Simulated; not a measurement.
# What PBE and CCSD(T) cost for C2H4SSi

C2H4SSi has 8 atoms, and is taken here as neutral and with spin multiplicity 1. A run at the CCSD(T)/def2-TZVPP level (202 basis functions) took 28 s, on 2 threads of an Intel Xeon 6975P-C (Granite Rapids).

Neighbour distances include: C–S 1.66 Å, Si–C 1.79 Å, C–C 1.35 Å, S–H 1.35 Å. Single points, run with an electronic-structure code. Settings: def2-TZVPP (202 functions). Hardware for each run: 2 threads of an Intel Xeon 6975P-C (Granite Rapids).

| Method | Energy (hartree) | Correlation energy (hartree) | HOMO–LUMO gap (eV) | Wall time | Notes |
| --- | --- | --- | --- | --- | --- |
| PBE-D4 | −765.80736 | – | – | 2.0 s |  |
| r²SCAN-D4 | −766.12039 | – | – | 2.9 s |  |
| B3LYP-D4 | −766.27230 | – | – | 2.3 s |  |
| PBE0-D4 | −765.86111 | – | 2.95 | 2.3 s |  |
| ωB97M-V | −766.12687 | – | – | 6.5 s |  |
| CCSD(T) | −765.11841 | −0.69636 | – | 28 s | 12 frozen orbitals |

With matching settings and hardware, r²SCAN-D4 took about 1.4 times as long as PBE-D4, ωB97M-V about 3.2 times and CCSD(T) about 14 times.

The CCSD(T) run was launched with `dft run in.yaml --threads 2 --pin off --events-out ev --progress --plain --max-ram 4352MiB`.

Times are wall-clock times, each measured once on a shared host, where other jobs can slow it. The times of the program are those of a development build of December 2026. Unless noted, its times include a search for a lower state from other starts. The results hold for the settings shown, and need not be converged.
